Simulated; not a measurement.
What PBE and HSE06 cost for MoSi31

The system is a supercell of composition MoSi31 with a charge of +1 per cell. A run at the HSE06 level (32 atoms, 1×1×1 shifted k mesh) finished in 39 s, on 8 threads of an Intel Xeon 6975P-C (Granite Rapids), building on an earlier run.

Cell: 32 atoms, edges of 9.474 Å, angles of 109.5°, 20.46 Å³ per atom. Single points with forces, computed with an electronic-structure code. Settings: a 1×1×1 shifted k mesh; spin-polarised; total moment held. Each run used 8 threads of an Intel Xeon 6975P-C (Granite Rapids).

Method  Basis                         Gap (eV)  Largest force (eV/Å)  Net moment (μB)  Wall time  Notes
PBE     PAW (an earlier set), 550 eV  0.05      0.008                 1.00             4.8 s
r²SCAN  PAW (an earlier set), 500 eV  0.11      0.098                 1.00             9.0 s
HSE06   PAW (an earlier set), 420 eV  –         0.182                 –                39 s       started from an earlier run; also populations, field gradients and analysis of states

No ratio to PBE is drawn for r²SCAN or HSE06, since the runs differ in settings. At one k point in this cell, the results of HSE06 may be off.

The HSE06 run was launched with:
    dft run input.yaml --threads 8 --pin off --max-ram 19783MiB --backend cpu --events-out ev --progress --plain --runs-dir out

Each time is the wall time of a single run on a shared host, where other jobs can slow it. The program was a development build of December 2026, and later builds may differ in speed. With spin, its times can include a search for a lower state. Gaps lie between the cell's highest filled and lowest empty level on the k mesh. The 1×1×1 mesh is coarse, and a denser one would cost more. Results belong to these settings; their convergence is not shown here.
